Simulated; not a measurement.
What r²SCAN and PBE0 cost for MoHOCl3F2

MoHOCl3F2 has 8 atoms, and is taken here as neutral and with spin multiplicity 3, which need not be its ground state. A run at the PBE0/def2-SVPD level (192 basis functions) took 37 s, on 2 threads of an Arm Neoverse V2. Every run below took under a minute.

Neighbour distances: Mo–Cl 2.28 to 3.05 Å, Mo–F 1.84 Å, Mo–O 1.64 Å, Cl–H 1.29 Å. Single point, run with an electronic-structure code. Settings: def2-SVPD (192 functions); unrestricted; core potential. PBE0 took 37 s on 2 threads of an Arm Neoverse V2. Result: energy −1723.07161 hartree.

Another geometry was used too. Neighbour distances: Mo–Cl 2.25 to 2.94 Å, Mo–F 1.77 Å, Mo–O 1.64 Å, Cl–H 1.28 Å. Single point, run with an electronic-structure code. Settings: def2-SVP (132 functions); unrestricted; no search from other starts; core potential. r²SCAN-D4 took 8.4 s on 2 threads of an Arm Neoverse V2. Result: energy −1723.61154 hartree.

The PBE0/def2-SVPD run was launched with:
    dft run input.yaml --threads 2 --pin off --max-ram 6090MiB --events-out events.jsonl --progress --plain --runs-dir runs

Times are wall-clock times, each measured once on a host shared with other jobs, which makes it rough. The program was a development build of December 2026, and later builds may differ in speed. Unless noted, its times include a search for a lower state from other starts. Results belong to these settings; their convergence is not shown here.
